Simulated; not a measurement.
How long does r²SCAN take for BaB4Cl2?

The system is a crystal of composition BaB4Cl2. A run at the r²SCAN level (7 atoms, 12×12×4 k mesh) needed 23 s, on 1 thread of an Intel Xeon Platinum 8488C (Sapphire Rapids). Every run below took under a minute.

Starting cell: 7 atoms, space group P6/mmm, edges of 4.079, 4.079 and 10.493 Å, angles of 90°, 90° and 120°, 21.60 Å³ per atom. Relaxation of cell and atoms, computed with an electronic-structure code. Settings: plane waves to 420 eV with PAW; a 5×5×2 k mesh; no spin polarisation. PBE took 30 s on 1 thread of an Intel Xeon Platinum 8488C (Sapphire Rapids). Result: relaxed volume 34.80 Å³/atom, no gap.

Another cell: 7 atoms, space group P6/mmm, edges of 3.529, 3.529 and 11.578 Å, angles of 90°, 90° and 120°, 17.84 Å³ per atom. Single point with forces and stress, computed with an electronic-structure code. Settings: plane waves to 500 eV with PAW; a 12×12×4 k mesh; no spin polarisation. r²SCAN took 23 s on 1 thread of an Intel Xeon Platinum 8488C (Sapphire Rapids). Result: no gap, pressure −1.0 GPa, largest force 0.020 eV/Å.

The r²SCAN run was launched with:
    dft run input.yaml --threads 1 --pin off --max-ram 2560MiB --backend cpu --events-out ev --progress --plain --runs-dir out

Times are wall-clock times, each measured once on a shared host, where other jobs can slow it. The times of the program are those of a development build of December 2026. Results belong to these settings; their convergence is not shown here.
